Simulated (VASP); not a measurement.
# Timings for BaV2Ni2O8: PBE and r²SCAN

The system is a crystal of composition BaV2Ni2O8. A run at the r²SCAN+U level (13 atoms, 5×5×5 k mesh) took 15 min in VASP, with 4 MPI ranks on an Intel Xeon Platinum 8488C (Sapphire Rapids).

Cell: 13 atoms, space group R-3, edges of 7.991 Å, angles of 36.7°, 12.58 Å³ per atom. Single points with forces and stress, run with VASP 6.6.1. Settings: a 5×5×5 k mesh; no spin polarisation.
- PBE+U (plane waves to 600 eV with PAW (Ba_sv, Ni, O, V_sv); U = 6.4 eV on Ni, 3.1 eV on V): 11 min with 1 MPI rank on an Intel Xeon Platinum 8375C (Ice Lake); gap 0.02 eV, pressure 3.1 GPa, largest force 1.573 eV/Å
- r²SCAN+U (plane waves to 660 eV with PAW (Ba_sv, Ni, O, V_sv); U = 2.5 eV on Ni, 1 eV on V; also fields on a grid): 15 min with 4 MPI ranks on an Intel Xeon Platinum 8488C (Sapphire Rapids); gap 0.01 eV, pressure −1.6 GPa, largest force 1.240 eV/Å

No cost ratio is given, since the runs differ in hardware and settings. The forces show that the atoms are well away from equilibrium. The time of r²SCAN+U includes a first step with PBE, which took 5.1 min.

Each step of the r²SCAN+U run was launched with `mpirun -np 4 vasp_std > vasp.out`.

Each time is the wall time of a single run on a host shared with other jobs, which makes it rough. Gaps are read on the k mesh, which can miss the band edges. Results belong to these settings; their convergence is not shown here.
